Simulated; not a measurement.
# How long does CCSD(T) take for CH10OSi4?

CH10OSi4 (SMILES O=C[Si]([SiH3])([SiH3])[SiH3]) has 16 atoms, and is taken here as neutral and with spin multiplicity 1. A run at the CCSD(T)/def2-SVP level (150 basis functions) took 40 s, on 2 threads of an Arm Neoverse V2. Every run below took under a minute.

Neighbour distances include: Si–Si 2.35 to 2.36 Å, Si–C 1.96 Å, C–O 1.22 Å, Si–H 1.50 to 1.51 Å. Single points, run with an electronic-structure code. Hardware for each run: 2 threads of an Arm Neoverse V2.

| Method | Basis | Energy (hartree) | Correlation energy (hartree) | Wall time | Notes |
| --- | --- | --- | --- | --- | --- |
| MP2 | def2-TZVPP (370 functions) | −1275.22905 | −0.89071 | 19 s | 22 frozen orbitals |
| CCSD(T) | def2-SVP (150 functions) | −1274.62680 | −0.83317 | 40 s | 22 frozen orbitals |

No ratio is drawn from the two times, since the runs differ in settings.

Another geometry was used too. Neighbour distances include: Si–Si 2.34 Å, Si–C 1.91 Å, C–O 1.21 Å, Si–H 1.46 to 1.47 Å. Single point, run with an electronic-structure code. Settings: def2-SVP (150 functions); no search from other starts. r²SCAN-D4 took 4.2 s on 2 threads of an Arm Neoverse V2. Result: energy −1276.65836 hartree, HOMO–LUMO gap 3.28 eV.

The CCSD(T)/def2-SVP run was launched with `dft run input.yaml --threads 2 --pin off --max-ram 5220MiB --events-out events.jsonl --progress --plain --runs-dir runs`.

Times are wall-clock times, each measured once on a host shared with other jobs, which makes it rough. The program was a development build of December 2026, and later builds may differ in speed. Unless noted, its times include a search for a lower state from other starts. The results hold for the settings shown, and need not be converged.
